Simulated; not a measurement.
# How long does HSE06 take for Pb3SnO8?

The system is a periodic cell of composition Pb3SnO8. A run at the HSE06 level (72 atoms, 1×1×1 shifted k mesh) needed 32 s, on one NVIDIA GB300 GPU and 8 threads of an Arm Neoverse V2. Every run below took under a minute.

Cell: 72 atoms, space group P1, edges of 9.830, 9.918 and 10.069 Å, angles of 90°, 13.63 Å³ per atom. Single point with forces, populations and analysis of states, run with an electronic-structure code. Settings: plane waves to 420 eV with PAW; a 1×1×1 shifted k mesh; no spin polarisation; symmetry off. HSE06 took 32 s on one NVIDIA GB300 GPU and 8 threads of an Arm Neoverse V2. Result: gap 1.95 eV, largest force 0.175 eV/Å.

Starting cell: 72 atoms, space group P1, edges of 9.880, 9.880 and 10.081 Å, angles of 90°, 13.67 Å³ per atom. Relaxation of the atoms and part of the cell, run with an electronic-structure code. Further output: populations. Settings: plane waves to 420 eV with PAW; a 1×1×1 shifted k mesh; no spin polarisation; symmetry off. PBEsol took 14 s on one NVIDIA GB300 GPU and 8 threads of an Arm Neoverse V2. Result: relaxed volume 13.63 Å³/atom, gap 0.70 eV.

The HSE06 run was launched with `dft run in.yaml --threads 8 --pin off --max-ram 118750MiB --runs-dir r --events-out ev --progress --plain --backend cuda --devices 0,`.

Each time is the wall time of a single run on a shared host, where other jobs can slow it. Other jobs may have used the GPU too. The program was a development build of December 2026, and later builds may differ in speed. Gaps are read on the k mesh, which can miss the band edges. Results belong to these settings; their convergence is not shown here.
